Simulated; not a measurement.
# How long does CCSD(T) take for Ca2Te2?

Ca2Te2 has 4 atoms, and is taken here as neutral and with spin multiplicity 1. A run at the CCSD(T)/def2-TZVPP level (172 basis functions) finished in 1.9 min, on 4 threads of an Arm Neoverse V2, building on an earlier run. Every run below took under five minutes.

Neighbour distances: Te–Te 2.83 Å, Ca–Te 3.07 Å, Ca–Ca 3.35 Å. Single points, run with an electronic-structure code. Settings: no search from other starts; core potential; started from an earlier run. Hardware for each run: 4 threads of an Arm Neoverse V2.
- PBE-D4 (def2-TZVP, 172 functions; also forces): 2.5 s; energy −1890.90533 hartree, HOMO–LUMO gap 0.70 eV, dipole 3.36 D
- r²SCAN-D4 (def2-TZVP, 172 functions): 5.5 s; energy −1891.48549 hartree, HOMO–LUMO gap 0.79 eV
- BHLYP-D4 (def2-TZVP, 172 functions): 4.9 s; energy −1891.26088 hartree, HOMO–LUMO gap 2.53 eV
- HSE06-D4 (def2-TZVP, 172 functions): 3.5 s; energy −1891.00824 hartree, HOMO–LUMO gap 1.08 eV
- PBE0-D4 (def2-TZVP, 172 functions): 3.4 s; energy −1891.02689 hartree, HOMO–LUMO gap 1.72 eV
- CCSD(T) (def2-TZVPP, 172 functions; 18 frozen orbitals): 1.9 min; energy −1888.99521 hartree, correlation energy −1.34823 hartree

No ratio to PBE-D4/def2-TZVP is drawn for the higher levels, since the runs differ in settings.

The CCSD(T)/def2-TZVPP run was launched with `dft run in.yaml --threads 4 --pin off --events-out ev --progress --plain --max-ram 4787MiB`.

Each time is the wall time of a single run on a host shared with other jobs, which makes it rough. The times of the program are those of a development build of December 2026. Results belong to these settings; their convergence is not shown here.
